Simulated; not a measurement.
# C2N at 13 levels of theory: results, times and hardware

C2N has 3 atoms, and is taken here with a charge of +1 and with spin multiplicity 3, which need not be its ground state. A run at the CCSD(T)/def2-QZVPP level (171 basis functions) needed 1.8 min, on 4 threads of an Arm Neoverse V1. Every run below took under five minutes.

Neighbour distances: C–N 1.19 Å, C–C 1.31 Å. Single points, run with an electronic-structure code.

| Method | Basis | Energy (hartree) | Correlation energy (hartree) | Wall time | Hardware | Notes |
| --- | --- | --- | --- | --- | --- | --- |
| PBE | cc-pVDZ (42 functions) | −130.16023 | – | 2.6 s | 1 thread, Arm Neoverse V1 | unrestricted |
| revPBE | cc-pVDZ (42 functions) | −130.29536 | – | 1.6 s | 1 thread, Arm Neoverse V1 | unrestricted |
| r²SCAN | cc-pVDZ (42 functions) | −130.24603 | – | 3.8 s | 1 thread, Arm Neoverse V1 | unrestricted |
| HF | cc-pVDZ (42 functions) | −129.63217 | – | 0.87 s | 1 thread, Arm Neoverse V1 | unrestricted |
| B3LYP | cc-pVDZ (42 functions) | −130.30950 | – | 1.2 s | 1 thread, Arm Neoverse V1 | unrestricted |
| PBE0 | cc-pVDZ (42 functions) | −130.15420 | – | 1.2 s | 1 thread, Arm Neoverse V1 | unrestricted |
| ωB97M-V | cc-pVDZ (42 functions) | −130.26899 | – | 4.7 s | 1 thread, Arm Neoverse V1 | unrestricted |
| B2PLYP | cc-pVDZ (42 functions) | −130.18713 | – | 3.1 s | 1 thread, Arm Neoverse V1 | 3 frozen orbitals; unrestricted |
| MP2 | STO-3G (15 functions) | −128.14673 | −0.12681 | 0.33 s | 1 thread, Arm Neoverse V1 | 3 frozen orbitals; unrestricted |
| RPA@PBE | cc-pVDZ (42 functions) | −130.12032 | −0.54544 | 3.2 s | 1 thread, Arm Neoverse V1 | 3 frozen orbitals; unrestricted |
| SC-NEVPT2(6,6) | cc-pVDZ (42 functions) | −129.93298 | – | 2.2 s | 1 thread, Arm Neoverse V1 | frozen core; restricted open-shell |
| CCSD(T) | cc-pVDZ (42 functions) | −129.97394 | −0.34177 | 9.5 s | 1 thread, Arm Neoverse V1 | 3 frozen orbitals; unrestricted |
| CCSD(T) | def2-TZVPP (93 functions) | −130.07614 | −0.40796 | 23 s | 1 × NVIDIA H100 + 2 threads, AMD EPYC 7R13 (Zen 3) | 3 frozen orbitals; unrestricted |
| CCSD(T) | def2-QZVPP (171 functions) | −130.10373 | −0.43060 | 1.8 min | 4 threads, Arm Neoverse V1 | 3 frozen orbitals; unrestricted |
| CCSDT(Q) | cc-pVDZ (42 functions) | −129.98133 | −0.34916 | 48 s | 1 thread, Arm Neoverse V1 | 3 frozen orbitals; unrestricted |

No ratio to PBE/cc-pVDZ is drawn for the higher levels, because of different hardware or settings or searches for a lower state. ⟨S²⟩ of the unrestricted determinant reaches 2.70, against 2.00 for a pure spin state. CCSDT(Q)/cc-pVDZ lies 7.39 millihartree below CCSD(T)/cc-pVDZ. The T1 diagnostic reaches 0.093, so coupled cluster is less dependable here than usual.

The CCSD(T)/def2-QZVPP run was launched with `dft run in.yaml --threads 4 --pin off --events-out ev --progress --plain --max-ram 9574MiB`.

Each time is the wall time of a single run on a host shared with other jobs, which makes it rough. Other jobs may have used the GPU too. The times of the program are those of a development build of December 2026. Unless noted, its times include a search for a lower state from other starts. The results hold for the settings shown, and need not be converged.
